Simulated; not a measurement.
# C2H6AlLiO: results and run times by method

C2H6AlLiO (SMILES [Li][O][Al]([CH3])[CH3]) has 11 atoms, and is taken here as neutral and with spin multiplicity 3, which need not be its ground state. A run at the PBE0/def2-TZVPD level (228 basis functions) finished in 34 s, on 2 threads of an Arm Neoverse V1.

Neighbour distances: Al–O 1.69 Å, Al–C 1.98 Å, Li–O 1.61 Å, C–H 1.10 to 1.11 Å. Single point, computed with an electronic-structure code. Settings: def2-TZVPD (228 functions); unrestricted. PBE0 took 34 s on 2 threads of an Arm Neoverse V1. Result: energy −404.70870 hartree.

Another geometry was used too. Neighbour distances: Al–O 1.65 Å, Al–C 2.01 Å, Li–O 1.59 Å, C–H 1.09 Å. Single point, run with an electronic-structure code. Settings: def2-SVP (99 functions); unrestricted; no search from other starts. r²SCAN-D4 took 5.4 s on 2 threads of an Arm Neoverse V1. Result: energy −404.63180 hartree.

The PBE0/def2-TZVPD run was launched with `dft run input.yaml --threads 2 --pin off --max-ram 4350MiB --events-out events.jsonl --progress --plain --runs-dir runs`.

Times are wall-clock times, each measured once on a host shared with other jobs, which makes it rough. The times of the program are those of a development build of December 2026. Unless noted, its times include a search for a lower state from other starts. The results hold for the settings shown, and need not be converged.
